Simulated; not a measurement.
# LuCd15Te16: results and run times by method

The system is a supercell of composition LuCd15Te16 with a charge of +1 per cell. A relaxation of the atoms at the r²SCAN level (32 atoms, 2×2×2 shifted k mesh) finished in 4.3 min, on 8 threads of an Arm Neoverse V2.

Starting cell: 32 atoms, edges of 11.355 Å, angles of 109.5°, 35.22 Å³ per atom. Relaxation of the atoms, run with an electronic-structure code. Settings: plane waves to 500 eV with PAW; a 2×2×2 shifted k mesh; no spin polarisation. r²SCAN took 4.3 min on 8 threads of an Arm Neoverse V2. Result: gap 2.64 eV.

Another structure of this composition, at the start: 32 atoms, edges of 11.466 Å, angles of 109.5°, 36.27 Å³ per atom. Relaxation of the atoms, run with an electronic-structure code. Further output: fields on a grid. Settings: plane waves to 420 eV with PAW; a 2×2×2 shifted k mesh; no spin polarisation. PBE took 1.7 min on 8 threads of an Arm Neoverse V1. Result: gap 2.14 eV.

The r²SCAN run was launched with `dft run input.yaml --threads 8 --pin off --max-ram 14336MiB --backend cpu --events-out ev --progress --plain --runs-dir out`.

Times are wall-clock times, each measured once on a host shared with other jobs, which makes it rough. The program was a development build of December 2026, and later builds may differ in speed. Gaps lie between the cell's highest filled and lowest empty level on the k mesh. The results hold for the settings shown, and need not be converged.
